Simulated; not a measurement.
How long does PBE0 take for C2H4Li?

C2H4Li (SMILES [LiH-][CH]=C) has 7 atoms, and is taken here with a charge of −1 and with spin multiplicity 3, which need not be its ground state. A run at the PBE0/def2-TZVPD level (127 basis functions) took 13 s, on 2 threads of an Arm Neoverse V1. Every run below took under a minute.

Neighbour distances: C–C 1.36 Å, Li–C 2.07 Å, C–H 1.11 to 1.12 Å, Li–H 1.73 Å. Single point, computed with an electronic-structure code. Settings: def2-TZVPD (127 functions); unrestricted. PBE0 took 13 s on 2 threads of an Arm Neoverse V1. Result: energy −85.86353 hartree.

Another geometry was used too. Neighbour distances: C–C 1.36 Å, Li–C 2.08 Å, C–H 1.10 to 1.12 Å, Li–H 1.75 Å. Single point, computed with an electronic-structure code. Settings: def2-SVPD (84 functions); unrestricted; no search from other starts. r²SCAN-D4 took 2.3 s on 2 threads of an Arm Neoverse V1. Result: energy −85.84189 hartree.

The PBE0/def2-TZVPD run was launched with:
    dft run input.yaml --threads 2 --pin off --max-ram 4350MiB --events-out events.jsonl --progress --plain --runs-dir runs

Times are wall-clock times, each measured once on a host shared with other jobs, which makes it rough. The times of the program are those of a development build of December 2026. Unless noted, its times include a search for a lower state from other starts. Results belong to these settings; their convergence is not shown here.
